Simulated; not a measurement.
# What PBE and CCSD(T) cost for Si9H14O

Si9H14O has 24 atoms, and is taken here as neutral and with spin multiplicity 1. A run at the CCSD(T)/def2-TZVPP level needed 3.0 min, on one NVIDIA H100 GPU and 4 threads of an AMD EPYC 7R13 (Zen 3).

Neighbour distances: Si–Si 2.35 to 2.39 Å, Si–O 1.68 Å, Si–H 1.50 Å, O–H 0.96 Å. Single points, run with an electronic-structure code. Settings: def2-TZVPP. Each one ran with one NVIDIA H100 GPU and 4 threads of an AMD EPYC 7R13 (Zen 3).

| Method | Energy (hartree) | Dipole (D) | Wall time | Notes |
| --- | --- | --- | --- | --- |
| LDA | −2678.28539 | 1.04 | 3.2 s | also forces |
| PBE-D4 | −2687.92063 | 1.04 | 3.2 s | also forces |
| B97M-V | −2688.63797 | 1.12 | 4.8 s | also forces |
| r²SCAN-D4 | −2689.05120 | 1.07 | 3.7 s | also forces |
| B3LYP-D4 | −2689.54590 | 1.07 | 4.9 s | also forces |
| PBE0-D4 | −2688.17905 | 1.06 | 4.9 s | also forces |
| ωB97M-V | −2689.06073 | 1.07 | 7.4 s | also forces |
| B2PLYP | −2688.14091 | – | 5.1 s |  |
| MP2 | −2684.93642 | – | 3.1 s |  |
| CCSD(T) | −2685.14464 | – | 3.0 min |  |

No ratio to PBE-D4 is drawn for the higher levels, because of different settings or a GPU on a shared host.

Times are wall-clock times, each measured once on a host shared with other jobs, which makes it rough. Other jobs may have used the GPU too. The program was a development build of December 2026, and later builds may differ in speed. Unless noted, its times include a search for a lower state from other starts. The results hold for the settings shown, and need not be converged.
